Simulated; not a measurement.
Timings for N2H2: PBE, CCSDT(Q) and more

N2H2 has 4 atoms, and is taken here with a charge of +1 and with spin multiplicity 4, which need not be its ground state. A run at the CCSDT(Q)/cc-pVTZ level (88 basis functions) needed 11 s, on one NVIDIA H100 GPU and 2 threads of an AMD EPYC 7R13 (Zen 3).

Neighbour distances: N–N 1.26 Å, N–H 1.01 Å. Single points, computed with an electronic-structure code. Settings: cc-pVTZ (88 functions); unrestricted.

Method    Energy (hartree)  Correlation energy (hartree)  Wall time  Hardware                                            Notes
PBE       −110.02896        –                             1.3 s      1 × NVIDIA H100 + 2 threads, AMD EPYC 7R13 (Zen 3)
B97M-V    −110.13551        –                             2.8 s      1 × NVIDIA H100 + 2 threads, AMD EPYC 7R13 (Zen 3)
r²SCAN    −110.10789        –                             1.4 s      1 × NVIDIA H100 + 2 threads, AMD EPYC 7R13 (Zen 3)  also forces
HF        −109.61019        –                             0.88 s     1 thread, AMD EPYC 7R13 (Zen 3)
B3LYP     −110.15890        –                             1.3 s      1 × NVIDIA H100 + 2 threads, AMD EPYC 7R13 (Zen 3)
PBE0      −110.03758        –                             1.6 s      1 × NVIDIA H100 + 2 threads, AMD EPYC 7R13 (Zen 3)  also forces
ωB97M-V   −110.11417        –                             2.2 s      1 × NVIDIA H100 + 2 threads, AMD EPYC 7R13 (Zen 3)  also forces
B2PLYP    −110.07304        –                             1.6 s      1 × NVIDIA H100 + 2 threads, AMD EPYC 7R13 (Zen 3)  2 frozen orbitals
RPA@PBE   −110.12379        −0.53164                      4.8 s      1 × NVIDIA H100 + 2 threads, AMD EPYC 7R13 (Zen 3)  2 frozen orbitals
CCSD(T)   −109.94634        −0.33615                      8.0 s      1 × NVIDIA H100 + 2 threads, AMD EPYC 7R13 (Zen 3)  2 frozen orbitals; also forces
CCSDT(Q)  −109.94751        −0.33732                      11 s       1 × NVIDIA H100 + 2 threads, AMD EPYC 7R13 (Zen 3)  2 frozen orbitals

No ratio to PBE is drawn for the higher levels, because of different settings or searches for a lower state. CCSDT(Q) lies 1.17 millihartree below CCSD(T).

The CCSDT(Q) run was launched with:
    dft run in.yaml --threads 2 --pin off --events-out ev --progress --plain --max-ram 16896MiB --backend cuda --devices 0, --max-vram 18GiB

Times are wall-clock times, each measured once on a host shared with other jobs, which makes it rough. Other jobs may have used the GPU too. The times of the program are those of a development build of December 2026. Unless noted, its times include a search for a lower state from other starts. Results belong to these settings; their convergence is not shown here.
